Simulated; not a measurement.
# What PBE and PBE0 cost for Ga4N4

Ga4N4 has 8 atoms, and is taken here with a charge of −1 and with spin multiplicity 2. A run at the PBE0-D4/def2-SVP level (184 basis functions) finished in 12 s, on 4 threads of an Arm Neoverse V1, building on an earlier run. Every run below took under a minute.

Neighbour distances: Ga–Ga 2.68 Å, Ga–N 2.07 to 2.29 Å, N–N 1.31 to 1.32 Å. Single points, run with an electronic-structure code. Settings: def2-SVP (184 functions); unrestricted; no search from other starts; started from an earlier run. Hardware for each run: 4 threads of an Arm Neoverse V1.

| Method | Energy (hartree) | Wall time |
| --- | --- | --- |
| PBE-D4 | −7915.95808 | 7.0 s |
| PBE0-D4 | −7916.07286 | 12 s |

No cost ratio is given, because of a start from an earlier run. The highest filled level lies above zero in at least one run, where the extra charge is then held only by the finite basis.

The PBE0-D4 run was launched with `dft run in.yaml --threads 4 --pin off --events-out ev --progress --plain --max-ram 4787MiB`.

Times are wall-clock times, each measured once on a shared host, where other jobs can slow it. The program was a development build of December 2026, and later builds may differ in speed. The results hold for the settings shown, and need not be converged.
